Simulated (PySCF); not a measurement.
LaN4H12 at 4 levels of theory: results, times and hardware

LaN4H12 has 17 atoms, and is taken here with a charge of +3 and with spin multiplicity 1. A run at the B3LYP level (149 basis functions) needed 7.8 s in PySCF, on 4 threads of an Arm Neoverse V2, building on an earlier run. Every run below took under a minute.

Neighbour distances: La–N 2.60 Å, N–H 1.04 Å. Single points with forces, run with PySCF 2.14.0. Settings: La lcecp-1-SVP with ECP46, N def2-SVP, H def2-SVP (149 functions); density fitting; started from an earlier run. Each one ran with 4 threads of an Arm Neoverse V2.

Method  Energy (hartree)  HOMO–LUMO gap (eV)  Wall time
BP86    −256.82470        5.89                7.0 s
TPSS    −256.80024        6.22                13 s
r²SCAN  −256.64168        6.50                13 s
B3LYP   −256.77815        7.75                7.8 s

No ratio to BP86 is drawn for TPSS, r²SCAN or B3LYP, because of a start from an earlier run.

The B3LYP run was launched with:
    OMP_NUM_THREADS=4 python run.py

Times are wall-clock times, each measured once on a shared host, where other jobs can slow it. Results belong to these settings; their convergence is not shown here.
